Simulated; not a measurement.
# What PBE and ωB97X-V cost for C9H17NZr

C9H17NZr has 28 atoms, and is taken here as neutral and with spin multiplicity 3, which need not be its ground state. A run at the ωB97X-V/x2c-TZVPPall level (627 basis functions) needed 25 s, on one NVIDIA H100 GPU and 11 threads of an AMD EPYC 7R13 (Zen 3).

Neighbour distances include: Zr–N 2.04 Å, Zr–C 2.25 to 3.07 Å, C–N 1.44 Å, C–C 1.41 Å. Single points, run with an electronic-structure code. Settings: unrestricted; core potential. Each one ran with one NVIDIA H100 GPU and 11 threads of an AMD EPYC 7R13 (Zen 3).
- PBE-D3(BJ)-ATM (def2-TZVPD, 563 functions; also forces): 96 s; energy −454.54429 hartree, dipole 3.19 D
- RPBE (def2-mTZVPP, 313 functions): 24 s; energy −455.09362 hartree

No ratio is drawn from the two times, since the runs differ in settings.

Another geometry was used too. Neighbour distances include: Zr–N 2.15 Å, Zr–C 2.10 to 3.12 Å, C–N 1.41 to 1.57 Å, C–C 1.17 to 1.53 Å. No bond of normal length joins C9H16NZr and H, which come within 1.53 Å. The geometry need not be a minimum. Single point with forces, computed with an electronic-structure code. Settings: x2c-TZVPPall (627 functions); restricted open-shell. ωB97X-V took 25 s on one NVIDIA H100 GPU and 11 threads of an AMD EPYC 7R13 (Zen 3). Result: energy −4005.83506 hartree, dipole 6.88 D.

The ωB97X-V/x2c-TZVPPall run was launched with `dft run in.yaml --threads 11 --pin off --events-out ev --progress --plain --max-ram 174080MiB --backend cuda --devices 0, --max-vram 75GiB`.

Each time is the wall time of a single run on a shared host, where other jobs can slow it. The times of the program are those of a development build of December 2026. Unless noted, its times include a search for a lower state from other starts. The results hold for the settings shown, and need not be converged.
